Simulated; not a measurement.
# How long does full CI take for SiPH?

SiPH has 3 atoms, and is taken here as neutral and with spin multiplicity 1. A run at the full CI/6-31G level (28 basis functions) needed 82 s, on 1 thread of an Arm Neoverse V2. Every run below took under five minutes.

Neighbour distances: Si–P 1.94 Å, Si–H 1.48 Å. The geometry need not be a minimum. Single points, run with an electronic-structure code.

| Method | Basis | Energy (hartree) | Correlation energy (hartree) | Wall time | Hardware | Notes |
| --- | --- | --- | --- | --- | --- | --- |
| PBE | cc-pVDZ (41 functions) | −631.06868 | – | 0.76 s | 1 thread, AMD EPYC 7R13 (Zen 3) | unrestricted |
| r²SCAN | cc-pVDZ (41 functions) | −631.31748 | – | 1.8 s | 1 thread, AMD EPYC 7R13 (Zen 3) | unrestricted |
| HF | cc-pVDZ (41 functions) | −630.17556 | – | 0.86 s | 1 thread, AMD EPYC 7R13 (Zen 3) | unrestricted |
| B3LYP | cc-pVDZ (41 functions) | −631.40726 | – | 0.97 s | 1 thread, AMD EPYC 7R13 (Zen 3) | unrestricted |
| PBE0 | cc-pVDZ (41 functions) | −631.11779 | – | 1.1 s | 1 thread, AMD EPYC 7R13 (Zen 3) | unrestricted |
| ωB97M-V | cc-pVDZ (41 functions) | −631.32705 | – | 3.3 s | 1 thread, AMD EPYC 7R13 (Zen 3) | unrestricted |
| B2PLYP | cc-pVDZ (41 functions) | −631.11636 | – | 1.6 s | 1 thread, AMD EPYC 7R13 (Zen 3) | 10 frozen orbitals; unrestricted |
| MP2 | 6-31++G** (52 functions) | −630.30763 | −0.16835 | 7.5 s | 1 thread, Intel Xeon at 2.5 GHz | 10 frozen orbitals; unrestricted; also forces |
| RPA@PBE | cc-pVDZ (41 functions) | −630.51633 | −0.36600 | 1.1 s | 1 thread, AMD EPYC 7R13 (Zen 3) | 10 frozen orbitals; unrestricted |
| MRCISD+Q(2,2) | 6-31G (28 functions) | −630.22270 | – | 0.57 s | 1 thread, Arm Neoverse V2 | frozen core |
| CCSD(T) | cc-pVDZ (41 functions) | −630.41528 | −0.23972 | 3.1 s | 1 thread, AMD EPYC 7R13 (Zen 3) | 10 frozen orbitals; unrestricted |
| CCSDT | 6-31++G** (52 functions) | −630.37027 | −0.23813 | 12 s | 1 thread, Intel Xeon at 2.5 GHz | 10 frozen orbitals |
| CCSDT(Q) | cc-pVDZ (41 functions) | −630.41997 | −0.25026 | 2.5 s | 1 thread, AMD EPYC 7R13 (Zen 3) | 10 frozen orbitals |
| CCSDTQ | cc-pVDZ (41 functions) | −630.41981 | −0.25009 | 4.8 s | 1 × NVIDIA H100 + 2 threads, AMD EPYC 7R13 (Zen 3) | 10 frozen orbitals |
| full CI | 6-31G (28 functions) | −630.22554 | – | 82 s | 1 thread, Arm Neoverse V2 | 10 frozen orbitals |

No ratio to PBE/cc-pVDZ is drawn for the higher levels, because of different hardware or settings or searches for a lower state. ⟨S²⟩ of the unrestricted determinant reaches 0.70, against 0.00 for a pure spin state. The T1 diagnostic reaches 0.093, so coupled cluster is less dependable here than usual. A busy host probably lengthened the run of MP2/6-31++G**.

The full CI/6-31G run was launched with `dft run in.yaml --threads 1 --pin off --events-out ev --progress --plain --max-ram 2393MiB`.

Each time is the wall time of a single run on a host shared with other jobs, which makes it rough. Other jobs may have used the GPU too. The times of the program are those of a development build of December 2026. Unless noted, its times include a search for a lower state from other starts. The results hold for the settings shown, and need not be converged.
